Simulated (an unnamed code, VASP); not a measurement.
# The cost of calculations on MgH

The system is a crystal of composition MgH. A relaxation of cell and atoms at the r²SCAN level (8 atoms, 12×12×2 k mesh) finished in 71 min in VASP, with 1 MPI rank on an Intel Xeon.

Starting cell: 8 atoms, space group P6_3/mmc, edges of 3.059, 3.059 and 15.002 Å, angles of 90°, 90° and 120°, 15.20 Å³ per atom. Relaxation of cell and atoms, run with VASP 6.6.1. Settings: plane waves to 920 eV with PAW (H, Mg_sv); a 12×12×2 k mesh; no spin polarisation. r²SCAN took 71 min with 1 MPI rank on an Intel Xeon. Result: relaxed volume 15.22 Å³/atom, no gap.

The time of r²SCAN includes a first relaxation with PBE, which took 29 min.

Starting cell: 4 atoms, space group P6_3/mmc, edges of 3.539, 3.539 and 4.674 Å, angles of 90°, 90° and 120°, 12.67 Å³ per atom. Relaxation of cell and atoms, computed with the unnamed code. Settings: plane waves to 420 eV with PAW; an 18×18×10 k mesh; no spin polarisation; PBE. Result: relaxed volume 12.66 Å³/atom, no gap.

Each step of the r²SCAN run was launched with `mpirun -np 1 vasp_std > vasp.out`.

Each time is the wall time of a single run on a shared host, where other jobs can slow it. The results hold for the settings shown, and need not be converged.
